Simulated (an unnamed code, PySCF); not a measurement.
C3H9FSi2: results and run times by method

C3H9FSi2 (SMILES F[SiH2][SiH2]C1CC1) has 15 atoms, and is taken here as neutral and with spin multiplicity 1. An NMR calculation at the PBE0/pcSseg-1 level (161 basis functions) needed 16 s in PySCF, on 1 thread of an Arm Neoverse V2.

Neighbour distances include: Si–Si 2.31 Å, Si–F 1.62 Å, Si–C 1.89 Å, C–C 1.49 to 1.50 Å. NMR calculations with field gradients, run with PySCF 2.14.0 (with in-house routines). Settings: pcSseg-1 (161 functions); density fitting. Each one ran with 1 thread of an Arm Neoverse V2.

Method     Mean C shielding (ppm)  Mean H shielding (ppm)  HOMO–LUMO gap (eV)  Wall time
BLYP       176.6                   29.34                   5.65                21 s
CAM-B3LYP  185.6                   29.42                   10.17               21 s
PBE0       186.7                   29.29                   7.74                16 s

At the same numerical settings on the same kind of machine, CAM-B3LYP took about as long as BLYP. No ratio to BLYP is drawn for PBE0, since the runs differ in settings.

Another geometry was used too. Neighbour distances include: Si–Si 2.30 Å, Si–F 1.62 Å, Si–C 1.88 Å, C–C 1.49 to 1.50 Å. Single point, run with the unnamed code. Settings: def2-SVP (137 functions); no search from other starts. r²SCAN-D4 result: energy −798.05784 hartree.

The r²SCAN-D4/def2-SVP run was launched with:
    dft run input.yaml --threads 4 --pin off --max-ram 7830MiB --events-out events.jsonl --progress --plain --runs-dir runs

Each time is the wall time of a single run on a host shared with other jobs, which makes it rough. The unnamed code was a development build of December 2026. Results belong to these settings; their convergence is not shown here.
